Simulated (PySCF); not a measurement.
# What PBE and B3LYP cost for C3H6F3NO7P2

C3H6F3NO7P2 (SMILES O=C(NC(P(=O)(O)O)P(=O)(O)O)C(F)(F)F) has 22 atoms, and is taken here as neutral and with spin multiplicity 1. An NMR calculation at the B3LYP/pcSseg-1 level (316 basis functions) finished in 3.5 min in PySCF, on 1 thread of an Intel Xeon Platinum 8375C (Ice Lake). Every run below took under ten minutes.

Neighbour distances include: P–O 1.47 to 1.59 Å, C–P 1.84 to 1.87 Å, C–F 1.32 to 1.34 Å, C–O 1.21 Å. NMR calculations, computed with PySCF 2.14.0 (with in-house routines). Settings: pcSseg-1 (316 functions); density fitting. Hardware for each run: 1 thread of an Intel Xeon Platinum 8375C (Ice Lake).

| Method | Mean C shielding (ppm) | Mean H shielding (ppm) | HOMO–LUMO gap (eV) | Wall time |
| --- | --- | --- | --- | --- |
| PBE | 66.4 | 26.06 | 5.15 | 5.0 min |
| B3LYP | 65.6 | 26.20 | 7.15 | 3.5 min |
| PBE0 | 72.2 | 26.08 | 7.65 | 4.8 min |

No ratio to PBE is drawn for B3LYP or PBE0, because of possibly different loads on the hosts. A busy host probably lengthened the runs of PBE, B3LYP and PBE0.

Each time is the wall time of a single run on a host shared with other jobs, which makes it rough. The results hold for the settings shown, and need not be converged.
